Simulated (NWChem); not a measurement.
# What BP86 and B3LYP cost for C2H6BBrO

C2H6BBrO (SMILES COB(C)Br) has 11 atoms, and is taken here as neutral and with spin multiplicity 1. A run at the B3LYP/6-31G* level (107 basis functions) needed 36 s in NWChem, on 1 thread of an Intel Xeon 6975P-C (Granite Rapids). Every run below took under a minute.

Neighbour distances include: B–Br 1.96 Å, C–O 1.41 Å, B–O 1.34 Å, B–C 1.56 Å. Single points with forces, run with NWChem 7.3.0. Hardware for each run: 1 thread of an Intel Xeon 6975P-C (Granite Rapids).

| Method | Basis | Energy (hartree) | HOMO–LUMO gap (eV) | Dipole (D) | Wall time | Notes |
| --- | --- | --- | --- | --- | --- | --- |
| BP86 | pcseg-1 (113 functions) | −2754.09333 | 5.99 | 1.55 | 39 s |  |
| HF | 3-21G (70 functions) | −2737.93367 | 15.11 | 1.78 | 7.2 s |  |
| B3LYP | 6-31G* (107 functions) | −2753.87725 | 7.85 | 1.72 | 36 s | Cartesian functions |

No ratio to BP86/pcseg-1 is drawn for B3LYP/6-31G*, since the runs differ in settings.

The B3LYP/6-31G* run was launched with `nwchem sp.nw > sp.out`.

Times are wall-clock times, each measured once on a host shared with other jobs, which makes it rough. The results hold for the settings shown, and need not be converged.
